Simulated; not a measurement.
# Timings for VGe3S4: PBE and r²SCAN

The system is a crystal of composition VGe3S4. A run at the r²SCAN level (8 atoms, 6×6×6 k mesh) finished in 37 s, on 1 thread of an Intel Xeon 6975P-C (Granite Rapids). Every run below took under a minute.

Cell: 8 atoms, space group Pm-3m, edges of 5.335 Å, angles of 90°, 18.98 Å³ per atom. Single points with forces, stress and populations, computed with an electronic-structure code. Settings: spin-polarised. Hardware for each run: 1 thread of an Intel Xeon 6975P-C (Granite Rapids).

| Method | Basis | k mesh | Gap (eV) | Pressure (GPa) | Net moment (μB) | Wall time |
| --- | --- | --- | --- | --- | --- | --- |
| PBE | PAW, 420 eV | 4×4×4 | none | −0.2 | 2.99 | 11 s |
| r²SCAN | PAW, 500 eV | 6×6×6 | none | −0.7 | 3.00 | 37 s |

No cost ratio is given, since the runs differ in settings.

The r²SCAN run was launched with `dft run input.yaml --threads 1 --pin off --max-ram 2560MiB --backend cpu --events-out ev --progress --plain --runs-dir out`.

Each time is the wall time of a single run on a shared host, where other jobs can slow it. The times of the program are those of a development build of December 2026. With spin, its times can include a search for a lower state. Some runs may not have reached the lowest state. The results hold for the settings shown, and need not be converged.
